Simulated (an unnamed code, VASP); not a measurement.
# Timings for In2PN: PBE, HSE06 and more

The system is a crystal of composition In2PN. A run at the HSE06 level (4 atoms, 4×4×2 k mesh) took 29 min in VASP, with 1 MPI rank on an Intel Xeon.

Cell: 4 atoms, space group P-4m2, edges of 3.862, 3.862 and 5.427 Å, angles of 90°, 20.24 Å³ per atom. Single points with forces and stress, computed with VASP 6.6.1. Settings: no spin polarisation.

| Method | Basis | k mesh | Gap (eV) | Pressure (GPa) | Largest force (eV/Å) | Wall time | Hardware |
| --- | --- | --- | --- | --- | --- | --- | --- |
| PBE | PAW (In_d, N, P), 600 eV | 6×6×6 | none | 2.5 | 0.073 | 55 s | 1 MPI rank, Intel Xeon |
| r²SCAN | PAW (In_d, N, P), 520 eV | 4×4×4 | none | 0.1 | 0.018 | 2.0 min | 1 MPI rank, AMD EPYC 9R14 (Zen 4) |
| HSE06 | PAW (In_d, N, P), 520 eV | 4×4×2 | none | −0.4 | 0.072 | 29 min | 1 MPI rank, Intel Xeon |

No ratio to PBE is drawn for r²SCAN or HSE06, since the runs differ in hardware or settings. The times of r²SCAN and HSE06 include a first step with PBE, which took 20 s and 25 s.

Starting cell: 8 atoms, space group P-4m2, edges of 3.923, 3.923 and 10.773 Å, angles of 90°, 20.72 Å³ per atom. Relaxation of cell and atoms, computed with the unnamed code. Settings: plane waves to 500 eV with PAW; a 6×6×2 k mesh; no spin polarisation. r²SCAN result: relaxed volume 20.12 Å³/atom, no gap.

Each step of the HSE06 run was launched with `mpirun -np 1 vasp_std > vasp.out`.

Each time is the wall time of a single run on a shared host, where other jobs can slow it. The unnamed code was a development build of December 2026. The 4×4×2 mesh is coarse, and a denser one would cost more. Results belong to these settings; their convergence is not shown here.
